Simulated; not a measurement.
# ThMo3CdO12 at 2 levels of theory: results, times and hardware

The system is a periodic cell of composition ThMo3CdO12. A run at the r²SCAN level (34 atoms, 3×3×4 k mesh) took 3.0 min, on 1 thread of an Arm Neoverse V1. Every run below took under ten minutes.

Starting cell: 34 atoms, space group P6_3/m, edges of 9.803, 9.803 and 6.350 Å, angles of 90°, 90° and 120°, 15.54 Å³ per atom. Relaxation of the atoms, computed with an electronic-structure code. Further output: populations, fields on a grid and field gradients. Settings: plane waves to 420 eV with PAW; a 3×3×4 k mesh; no spin polarisation. PBE took 6.6 min on 1 thread of an Arm Neoverse V1. Result: gap 3.63 eV.

Cell: 34 atoms, space group P6_3/m, edges of 9.803, 9.803 and 6.350 Å, angles of 90°, 90° and 120°, 15.54 Å³ per atom. Single point with forces, stress, populations and field gradients, run with an electronic-structure code. Settings: plane waves to 500 eV with PAW; a 3×3×4 k mesh; no spin polarisation. r²SCAN took 3.0 min on 1 thread of an Arm Neoverse V1. Result: gap 4.07 eV, pressure −1.2 GPa, largest force 0.428 eV/Å.

The r²SCAN run was launched with `dft run input.yaml --threads 1 --pin off --max-ram 3072MiB --backend cpu --events-out ev --progress --plain --runs-dir out`.

Times are wall-clock times, each measured once on a host shared with other jobs, which makes it rough. The times of the program are those of a development build of December 2026. Gaps are read on the k mesh, which can miss the band edges. The results hold for the settings shown, and need not be converged.
